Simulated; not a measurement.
# CH7NO2Si2 at 2 levels of theory: results, times and hardware

CH7NO2Si2 (SMILES O=C[SiH2]N[SiH2]O) has 13 atoms, and is taken here as neutral and with spin multiplicity 3, which need not be its ground state. A run at the CCSD(T)/def2-SVP level (127 basis functions) needed 4.3 min, on 2 threads of an AMD EPYC (Zen 3). Every run below took under five minutes.

Neighbour distances include: Si–O 1.66 Å, Si–N 1.74 to 1.76 Å, Si–C 1.91 Å, C–O 1.27 Å. Single points, computed with an electronic-structure code. Settings: unrestricted. Each run used 2 threads of an AMD EPYC (Zen 3).

| Method | Basis | Energy (hartree) | Correlation energy (hartree) | Wall time | Notes |
| --- | --- | --- | --- | --- | --- |
| MP2 | def2-TZVPP (306 functions) | −825.17211 | −1.03444 | 2.0 min | 14 frozen orbitals |
| CCSD(T) | def2-SVP (127 functions) | −824.52885 | −0.90864 | 4.3 min | 14 frozen orbitals |

No ratio is drawn from the two times, since the runs differ in settings.

The CCSD(T)/def2-SVP run was launched with `dft run input.yaml --threads 2 --pin off --max-ram 5220MiB --events-out events.jsonl --progress --plain --runs-dir runs`.

Each time is the wall time of a single run on a shared host, where other jobs can slow it. The program was a development build of December 2026, and later builds may differ in speed. Unless noted, its times include a search for a lower state from other starts. The results hold for the settings shown, and need not be converged.
